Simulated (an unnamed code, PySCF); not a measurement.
# What r²SCAN cost for C2H4ClGa

C2H4ClGa has 8 atoms, and is taken here as neutral and with spin multiplicity 1.

Neighbour distances: Ga–Cl 2.18 Å, C–C 1.32 Å, C–H 1.08 Å. No bond of normal length joins C2H4 and GaCl, which come within 3.12 Å. Single points, computed with the unnamed code. Each one ran with 2 threads of an Arm Neoverse V1.
- r²SCAN-D4 (def2-SVP, 98 functions; no search from other starts): 1.8 s; energy −2463.16455 hartree
- HF (STO-3G, 41 functions): 0.66 s; energy −2432.55673 hartree

No ratio is drawn from the two times, since the runs differ in settings.

Another geometry was used too. Neighbour distances: Ga–Cl 2.27 Å, C–C 1.34 Å, C–H 1.09 Å. No bond of normal length joins GaCl and C2H4, which come within 3.10 Å. NMR calculation with field gradients, run with PySCF 2.14.0 (with in-house routines). Settings: pcSseg-2 (234 functions); density fitting; PBE0. Result: mean C shielding 38.7 ppm, mean H shielding 24.93 ppm, HOMO–LUMO gap 5.33 eV.

The r²SCAN-D4/def2-SVP run was launched with `dft run input.yaml --threads 2 --pin off --max-ram 4350MiB --events-out events.jsonl --progress --plain --runs-dir runs`.

Each time is the wall time of a single run on a shared host, where other jobs can slow it. The unnamed code was a development build of December 2026, and later builds may differ in speed. Unless noted, its times include a search for a lower state from other starts. The results hold for the settings shown, and need not be converged.
